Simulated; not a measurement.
# GaSiH5O: results and run times by method

GaSiH5O (SMILES [SiH3][O][GaH2]) has 8 atoms, and is taken here as neutral and with spin multiplicity 3, which need not be its ground state. A run at the ωB97X/def2-TZVPP level (191 basis functions) finished in 27 s, on 4 threads of an Arm Neoverse V2. Every run below took under a minute.

Neighbour distances: Ga–O 1.78 Å, Si–O 1.63 Å, Ga–H 1.56 Å, Si–H 1.49 Å. Single point with forces, run with an electronic-structure code. Settings: def2-TZVPP (191 functions); unrestricted. ωB97X took 27 s on 4 threads of an Arm Neoverse V2. Result: energy −2292.48270 hartree, dipole 0.84 D.

Another geometry was used too. Neighbour distances: Ga–O 1.73 Å, Si–O 1.64 Å, Ga–H 1.55 Å, Si–H 1.46 to 1.47 Å. Single point, computed with an electronic-structure code. Settings: def2-SVP (89 functions); unrestricted; no search from other starts. r²SCAN-D4 took 1.1 s on 2 threads of an AMD EPYC 9B45 (Zen 5). Result: energy −2291.97085 hartree.

The ωB97X/def2-TZVPP run was launched with `dft run in.yaml --threads 4 --pin off --events-out ev --progress --plain --max-ram 10444MiB`.

Times are wall-clock times, each measured once on a host shared with other jobs, which makes it rough. The program was a development build of December 2026, and later builds may differ in speed. Unless noted, its times include a search for a lower state from other starts. The results hold for the settings shown, and need not be converged.
